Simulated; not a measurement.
Timings for C2HClOSe: LDA, CCSD(T) and more

C2HClOSe has 6 atoms, and is taken here as neutral and with spin multiplicity 1. A run at the CCSD(T)/def2-TZVPP level (197 basis functions) took 43 s, on 4 threads of an Intel Xeon Platinum 8488C (Sapphire Rapids). Every run below took under a minute.

Neighbour distances include: C–Se 1.88 Å, C–Cl 1.73 Å, C–O 1.15 Å, C–C 1.32 Å. Single points, computed with an electronic-structure code. Each run used 4 threads of an Intel Xeon Platinum 8488C (Sapphire Rapids).

Method     Basis                       Energy (hartree)  Correlation energy (hartree)  HOMO–LUMO gap (eV)  Dipole (D)  Wall time  Notes
LDA        def2-TZVPP (197 functions)  −3007.69269       –                             2.72                –           1.9 s
BLYP-D4    def2-TZVPP (197 functions)  −3013.84037       –                             2.84                –           1.1 s
B97M-V     def2-TZVPP (197 functions)  −3013.24079       –                             3.47                –           3.1 s
r²SCAN-D4  def2-TZVPP (197 functions)  −3013.69911       –                             3.22                1.19        2.2 s      also forces
BHLYP-D4   def2-TZVPP (197 functions)  −3013.72061       –                             7.36                –           3.4 s
HSE06-D4   def2-TZVPP (197 functions)  −3013.20554       –                             4.27                –           1.9 s
PBE0-D4    def2-TZVPP (197 functions)  −3013.21741       –                             5.05                –           1.9 s
B2PLYP     def2-TZVPP (197 functions)  −3013.19754       –                             –                   –           2.9 s      17 frozen orbitals
MP2        def2-QZVPP (360 functions)  −3011.95669       −1.34855                      –                   –           10 s       17 frozen orbitals
RPA@PBE    def2-TZVPP (197 functions)  −3011.99317       −1.52193                      –                   –           2.4 s      17 frozen orbitals
CCSD(T)    def2-TZVPP (197 functions)  −3011.59591       −1.05446                      –                   –           43 s       17 frozen orbitals

On like hardware and at like settings, B2PLYP/def2-TZVPP took about 2.6 times as long as BLYP-D4/def2-TZVPP, RPA@PBE/def2-TZVPP about 2.1 times and CCSD(T)/def2-TZVPP about 39 times. No ratio to BLYP-D4/def2-TZVPP is drawn for r²SCAN-D4/def2-TZVPP or MP2/def2-QZVPP, since the runs differ in settings.

The CCSD(T)/def2-TZVPP run was launched with:
    dft run in.yaml --threads 4 --pin off --events-out ev --progress --plain --max-ram 10444MiB

Times are wall-clock times, each measured once on a host shared with other jobs, which makes it rough. The times of the program are those of a development build of December 2026. Unless noted, its times include a search for a lower state from other starts. The results hold for the settings shown, and need not be converged.
